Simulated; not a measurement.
# The cost of calculations on GaNHSF

GaNHSF (SMILES [NH][S][Ga][F]) has 5 atoms, and is taken here as neutral and with spin multiplicity 3, which need not be its ground state. A run at the PBE0/def2-TZVPD level (186 basis functions) needed 13 s, on 1 thread of an Intel Xeon Platinum 8488C (Sapphire Rapids). Every run below took under a minute.

Neighbour distances: Ga–S 2.65 Å, Ga–F 1.81 Å, N–S 1.57 Å, N–H 1.01 Å. Single points, computed with an electronic-structure code. Settings: unrestricted. Each run used 1 thread of an Intel Xeon Platinum 8488C (Sapphire Rapids).

| Method | Basis | Energy (hartree) | Wall time | Notes |
| --- | --- | --- | --- | --- |
| r²SCAN-D4 | def2-SVP (83 functions) | −2477.61871 | 3.3 s | no search from other starts |
| HF | STO-3G (38 functions) | −2446.44255 | 5.7 s |  |

No ratio is drawn from the two times, since the runs differ in settings.

Another geometry was used too. Neighbour distances: Ga–S 2.34 Å, Ga–F 1.77 Å, N–S 1.65 Å, N–H 1.03 Å. Single point with forces, run with an electronic-structure code. Settings: def2-TZVPD (186 functions); unrestricted. PBE0 took 13 s on 1 thread of an Intel Xeon Platinum 8488C (Sapphire Rapids). Result: energy −2477.76515 hartree, dipole 1.64 D.

The PBE0/def2-TZVPD run was launched with `dft run input.yaml --threads 1 --pin off --max-ram 2610MiB --events-out events.jsonl --progress --plain --runs-dir runs`.

Each time is the wall time of a single run on a shared host, where other jobs can slow it. The times of the program are those of a development build of December 2026. Unless noted, its times include a search for a lower state from other starts. Results belong to these settings; their convergence is not shown here.
